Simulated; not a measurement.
# C6H4OS2 at 2 levels of theory: results, times and hardware

C6H4OS2 (SMILES O=Cc1csccc1=S) has 13 atoms, and is taken here as neutral and with spin multiplicity 1. A run at the r²SCAN-D4/def2-SVP level (154 basis functions) needed 3.3 s, on 4 threads of an Arm Neoverse V1.

Neighbour distances: C–S 1.66 to 1.73 Å, C–O 1.20 Å, C–C 1.34 to 1.48 Å, C–H 1.08 to 1.10 Å. Single points, run with an electronic-structure code. Each run used 4 threads of an Arm Neoverse V1.

| Method | Basis | Energy (hartree) | Wall time | Notes |
| --- | --- | --- | --- | --- |
| r²SCAN-D4 | def2-SVP (154 functions) | −1101.92345 | 3.3 s | no search from other starts |
| HF | STO-3G (57 functions) | −1086.85211 | 0.93 s |  |

No ratio is drawn from the two times, since the runs differ in settings.

The r²SCAN-D4/def2-SVP run was launched with `dft run input.yaml --threads 4 --pin off --max-ram 7830MiB --events-out events.jsonl --progress --plain --runs-dir runs`.

Times are wall-clock times, each measured once on a shared host, where other jobs can slow it. The program was a development build of December 2026, and later builds may differ in speed. Unless noted, its times include a search for a lower state from other starts. Results belong to these settings; their convergence is not shown here.
